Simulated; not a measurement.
The cost of calculations on GaBSiNH7O

GaBSiNH7O has 12 atoms, and is taken here as neutral and with spin multiplicity 1. A run at the CCSD(T)/def2-TZVPP level (281 basis functions) needed 6.1 min, on 4 threads of an Arm Neoverse V1. Every run below took under ten minutes.

Neighbour distances include: Ga–Si 2.42 Å, Ga–O 2.17 Å, Si–N 1.78 Å, B–O 1.40 Å. Single points, computed with an electronic-structure code. Each run used 4 threads of an Arm Neoverse V1.

Method     Basis                       Energy (hartree)  Correlation energy (hartree)  HOMO–LUMO gap (eV)  Dipole (D)  Wall time  Notes
LDA        def2-TZVPP (281 functions)  −2368.07896       –                             4.48                –           1.8 s
revPBE-D4  def2-TZVPP (281 functions)  −2373.34276       –                             4.64                –           3.1 s
B97M-V     def2-TZVPP (281 functions)  −2373.11499       –                             5.01                –           16 s
r²SCAN-D4  def2-TZVPP (281 functions)  −2373.45426       –                             5.18                2.96        8.0 s      also forces
HF         pcseg-2 (265 functions)     −2370.44271       –                             –                   3.13        4.8 s      also forces
HSE06-D4   def2-TZVPP (281 functions)  −2373.00658       –                             5.71                –           5.5 s
PBE0-D4    def2-TZVPP (281 functions)  −2373.02301       –                             6.47                –           5.5 s
ωB97X-V    def2-TZVPP (281 functions)  −2373.30449       –                             10.63               –           13 s
PBE-QIDH   def2-TZVPP (281 functions)  −2372.57379       –                             –                   –           9.0 s      17 frozen orbitals
MP2        def2-QZVPP (540 functions)  −2371.71589       −1.20679                      –                   –           40 s       17 frozen orbitals
RPA@PBE    def2-TZVPP (281 functions)  −2371.86998       −1.49909                      –                   –           8.5 s      17 frozen orbitals
CCSD(T)    def2-TZVPP (281 functions)  −2371.43660       −0.98434                      –                   –           6.1 min    17 frozen orbitals

At the same numerical settings on the same kind of machine, PBE-QIDH/def2-TZVPP took about 5.1 times as long as LDA/def2-TZVPP, RPA@PBE/def2-TZVPP about 4.9 times and CCSD(T)/def2-TZVPP about 210 times. No ratio to LDA/def2-TZVPP is drawn for r²SCAN-D4/def2-TZVPP or MP2/def2-QZVPP, since the runs differ in settings.

The CCSD(T)/def2-TZVPP run was launched with:
    dft run in.yaml --threads 4 --pin off --events-out ev --progress --plain --max-ram 10444MiB

Each time is the wall time of a single run on a shared host, where other jobs can slow it. The program was a development build of December 2026, and later builds may differ in speed. Unless noted, its times include a search for a lower state from other starts. The results hold for the settings shown, and need not be converged.
